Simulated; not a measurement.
# Timings for B2PH5F2: HF and r²SCAN

B2PH5F2 (SMILES BF.BPF) has 10 atoms, and is taken here as neutral and with spin multiplicity 1. A run at the r²SCAN-D4/def2-SVP level (99 basis functions) finished in 3.0 s, on 2 threads of an AMD EPYC (Zen 3).

Neighbour distances include: P–F 1.66 Å, B–P 1.86 Å, B–F 1.31 Å, P–H 1.39 Å. No bond of normal length joins BH2F and BPH3F, which come within 2.62 Å. Single points, run with an electronic-structure code. Hardware for each run: 2 threads of an AMD EPYC (Zen 3).
- r²SCAN-D4 (def2-SVP, 99 functions; no search from other starts): 3.0 s; energy −593.28856 hartree
- HF (STO-3G, 34 functions): 0.47 s; energy −584.63682 hartree

No ratio is drawn from the two times, since the runs differ in settings.

The r²SCAN-D4/def2-SVP run was launched with `dft run input.yaml --threads 2 --pin off --max-ram 4350MiB --events-out events.jsonl --progress --plain --runs-dir runs`.

Times are wall-clock times, each measured once on a shared host, where other jobs can slow it. The program was a development build of December 2026, and later builds may differ in speed. Unless noted, its times include a search for a lower state from other starts. The results hold for the settings shown, and need not be converged.
